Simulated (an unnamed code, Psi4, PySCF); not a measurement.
# Timings for C3H6: PBE, CCSDT(Q) and more

C3H6 has 9 atoms, and is taken here as neutral and with spin multiplicity 1. A run at the CCSDT(Q)/cc-pVTZ level (174 basis functions) needed 6.4 min in the unnamed code, on one NVIDIA H100 GPU and 2 threads of an AMD EPYC 7R13 (Zen 3).

Neighbour distances: C–C 1.34 to 1.50 Å, C–H 1.08 to 1.09 Å. Single points, computed with the unnamed code.

| Method | Basis | Energy (hartree) | Correlation energy (hartree) | HOMO–LUMO gap (eV) | Wall time | Hardware | Notes |
| --- | --- | --- | --- | --- | --- | --- | --- |
| LDA | cc-pVTZ (174 functions) | −116.81187 | – | – | 15 s | 1 × NVIDIA H100 + 2 threads, AMD EPYC 7R13 (Zen 3) |  |
| PBE | cc-pVTZ (174 functions) | −117.77539 | – | 5.58 | 12 s | 1 × NVIDIA H100 + 2 threads, AMD EPYC 7R13 (Zen 3) |  |
| B97M-V | cc-pVTZ (174 functions) | −117.94816 | – | – | 11 s | 1 × NVIDIA H100 + 2 threads, AMD EPYC 7R13 (Zen 3) |  |
| r²SCAN | cc-pVDZ (72 functions) | −117.82924 | – | – | 1.9 s | 1 thread, AMD EPYC 7R13 (Zen 3) |  |
| HF | cc-pVTZ (174 functions) | −117.11593 | – | – | 6.5 s | 1 thread, AMD EPYC 7R13 (Zen 3) | unrestricted |
| B3LYP | cc-pVTZ (174 functions) | −117.95673 | – | – | 17 s | 1 × NVIDIA H100 + 2 threads, AMD EPYC 7R13 (Zen 3) |  |
| BHLYP | cc-pVTZ (174 functions) | −117.86947 | – | – | 4.3 s | 1 × NVIDIA H100 + 2 threads, AMD EPYC 7R13 (Zen 3) |  |
| HSE06 | cc-pVTZ (174 functions) | −117.78727 | – | – | 9.5 s | 1 × NVIDIA H100 + 2 threads, AMD EPYC 7R13 (Zen 3) |  |
| PBE-QIDH | cc-pVTZ (174 functions) | −117.77717 | – | – | 10 s | 1 × NVIDIA H100 + 2 threads, AMD EPYC 7R13 (Zen 3) | 3 frozen orbitals |
| RPA@PBE | cc-pVTZ (174 functions) | −117.95610 | −0.86721 | – | 12 s | 1 × NVIDIA H100 + 2 threads, AMD EPYC 7R13 (Zen 3) | 3 frozen orbitals |
| MRCISD+Q(8,8) | 6-31G (39 functions) | −117.34238 | – | – | 8.5 s | 1 thread, AMD EPYC 7R13 (Zen 3) | frozen core |
| CCSD(T) | cc-pVTZ (174 functions) | −117.68243 | −0.56650 | – | 1.7 s | 1 × NVIDIA H100 + 2 threads, AMD EPYC 7R13 (Zen 3) | 3 frozen orbitals |
| CCSD(T) | cc-pVQZ (345 functions) | −117.71706 | −0.59344 | – | 4.1 s | 1 × NVIDIA H100 + 2 threads, AMD EPYC 7R13 (Zen 3) | 3 frozen orbitals |
| BCCD(T) | cc-pVTZ (174 functions) | −117.68253 | −0.56660 | – | 13 s | 1 × NVIDIA H100 + 2 threads, AMD EPYC 7R13 (Zen 3) | 3 frozen orbitals |
| CCSDT(Q) | cc-pVTZ (174 functions) | −117.68403 | −0.56809 | – | 6.4 min | 1 × NVIDIA H100 + 2 threads, AMD EPYC 7R13 (Zen 3) | 3 frozen orbitals |
| CCSDTQ | STO-3G (21 functions) | −115.88679 | −0.22826 | – | 27 s | 1 thread, AMD EPYC 7R13 (Zen 3) | 3 frozen orbitals |

No ratio to PBE/cc-pVTZ is drawn for the higher levels, because of different hardware or settings or a GPU on a shared host. CCSDT(Q)/cc-pVTZ lies 1.60 millihartree below CCSD(T)/cc-pVTZ. A busy host probably lengthened several of these runs.

Another geometry was used too. Neighbour distances: C–C 1.33 to 1.49 Å, C–H 1.08 to 1.09 Å. Single points, computed with Psi4 1.11. Settings: cc-pVDZ (72 functions).

| Method | Energy (hartree) | Correlation energy (hartree) | HOMO–LUMO gap (eV) | Dipole (D) | Notes |
| --- | --- | --- | --- | --- | --- |
| BLYP | −117.83043 | – | 5.74 | 0.43 |  |
| TPSS | −117.93188 | – | 6.00 | 0.40 |  |
| HF | −117.08235 | – | 14.64 | 0.38 | also forces |
| ωB97M-V | −117.83020 | – | 12.53 | 0.40 |  |
| DSD-PBEP86 | −117.63369 | – | – | – | 3 frozen orbitals; density fitting for correlation |
| MP2 | −117.49929 | −0.41694 | – | – | 3 frozen orbitals |
| MP3 | −117.53556 | −0.45321 | – | – | 3 frozen orbitals |
| CCSD(T) | −117.55617 | −0.47383 | – | – | 3 frozen orbitals |

MP2 gives 88 % of the correlation energy of CCSD(T).

Neighbour distances at the start: C–C 1.34 to 1.50 Å, C–H 1.10 to 1.11 Å. Geometry optimisations, computed with the unnamed code.

| Method | Basis | Energy (hartree) | Dipole (D) | Wall time | Hardware | Notes |
| --- | --- | --- | --- | --- | --- | --- |
| PBE-D4 | def2-SVP (72 functions) | −117.65078 | 0.44 | 5.3 s | 2 threads, AMD EPYC 7R43 (Zen 3) |  |
| r²SCAN-D4 | def2-TZVPP (177 functions) | −117.87189 | 0.45 | 12 s | 4 threads, Arm Neoverse V1 |  |
| B3LYP-D4 | def2-TZVPP (177 functions) | −117.96679 | 0.41 | 11 s | 4 threads, Arm Neoverse V1 |  |
| B2PLYP | def2-TZVPP (177 functions) | −117.83495 | – | 59 s | 4 threads, Intel Xeon at 2.5 GHz (Skylake/Cascade Lake) | 3 frozen orbitals |

No ratio to PBE-D4/def2-SVP is drawn for r²SCAN-D4/def2-TZVPP, B3LYP-D4/def2-TZVPP or B2PLYP/def2-TZVPP, since the runs differ in hardware and settings.

Another geometry was used too. Neighbour distances: C–C 1.33 to 1.49 Å, C–H 1.09 to 1.10 Å. Single points, run with PySCF 2.14.0 (with in-house routines). Settings: def2-TZVP (129 functions); density fitting. Hardware for each run: 1 thread of an Arm Neoverse V1.

| Method | Energy (hartree) | HOMO–LUMO gap (eV) | Dipole (D) |
| --- | --- | --- | --- |
| PBE-D3(BJ) | −117.78165 | 5.57 | 0.44 |
| M06-L | −117.92910 | 6.01 | 0.44 |
| HF | −117.11655 | 13.86 | 0.40 |
| B3LYP-D3(BJ) | −117.96540 | 7.27 | 0.42 |

No ratio to PBE-D3(BJ) is drawn for M06-L or B3LYP-D3(BJ), because of different settings or a very short run.

The CCSDT(Q)/cc-pVTZ run was launched with `dft run in.yaml --threads 2 --pin off --events-out ev --progress --plain --max-ram 31488MiB --backend cuda --devices 0, --max-vram 37GiB`.

Times are wall-clock times, each measured once on a shared host, where other jobs can slow it. Other jobs may have used the GPU too. The times of the unnamed code are those of a development build of December 2026. Unless noted, its times include a search for a lower state from other starts. The results hold for the settings shown, and need not be converged.
